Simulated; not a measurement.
# Timings for BeAlSbHF: HF and r²SCAN

BeAlSbHF has 5 atoms, and is taken here as neutral and with spin multiplicity 1. A run at the r²SCAN-D4/def2-SVP level (72 basis functions) took 2.3 s, on 1 thread of an Arm Neoverse V1.

Neighbour distances include: Al–Sb 2.51 Å, Be–Sb 2.35 Å, Be–Al 2.39 Å, Be–F 1.40 Å. Single points, computed with an electronic-structure code. Each run used 1 thread of an Arm Neoverse V1.
- r²SCAN-D4 (def2-SVP, 72 functions; no search from other starts; core potential): 2.3 s; energy −597.79275 hartree
- HF (STO-3G, 47 functions): 0.99 s; energy −6603.50722 hartree

No cost ratio is given, since the runs differ in settings.

The r²SCAN-D4/def2-SVP run was launched with `dft run input.yaml --threads 1 --pin off --max-ram 2610MiB --events-out events.jsonl --progress --plain --runs-dir runs`.

Each time is the wall time of a single run on a shared host, where other jobs can slow it. The program was a development build of December 2026, and later builds may differ in speed. Unless noted, its times include a search for a lower state from other starts. The results hold for the settings shown, and need not be converged.
